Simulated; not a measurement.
# Si3H10 at 2 levels of theory: results, times and hardware

Si3H10 has 13 atoms, and is taken here as neutral and with spin multiplicity 1. A geometry optimisation at the B3LYP-D4/def2-SVP level (104 basis functions) took 61 s, on 2 threads of an Arm Neoverse V1. Every run below took under five minutes.

Neighbour distances at the start: Si–Si 2.35 Å, Si–H 1.47 to 1.50 Å. No bond of normal length joins Si2H6 and SiH4, which come within 1.87 Å. Geometry optimisation, run with an electronic-structure code. Settings: def2-SVP (104 functions). B3LYP-D4 took 61 s on 2 threads of an Arm Neoverse V1. Result: energy −874.25883 hartree, dipole 0.07 D.

Neighbour distances at the start: Si–Si 2.36 Å, Si–H 1.47 to 1.50 Å. No bond of normal length joins Si2H6 and SiH4, which come within 1.88 Å. Geometry optimisation, computed with an electronic-structure code. Settings: 6-31G* (77 functions). PBE took 21 s on 1 thread of an Arm Neoverse V2. Result: energy −873.90647 hartree, dipole 0.01 D.

The B3LYP-D4/def2-SVP run was launched with `dft run input.yaml --threads 2 --pin off --max-ram 3072MiB --backend cpu --events-out ev --progress --plain --runs-dir out`.

Each time is the wall time of a single run on a host shared with other jobs, which makes it rough. The times of the program are those of a development build of December 2026. Unless noted, its times include a search for a lower state from other starts. Results belong to these settings; their convergence is not shown here.
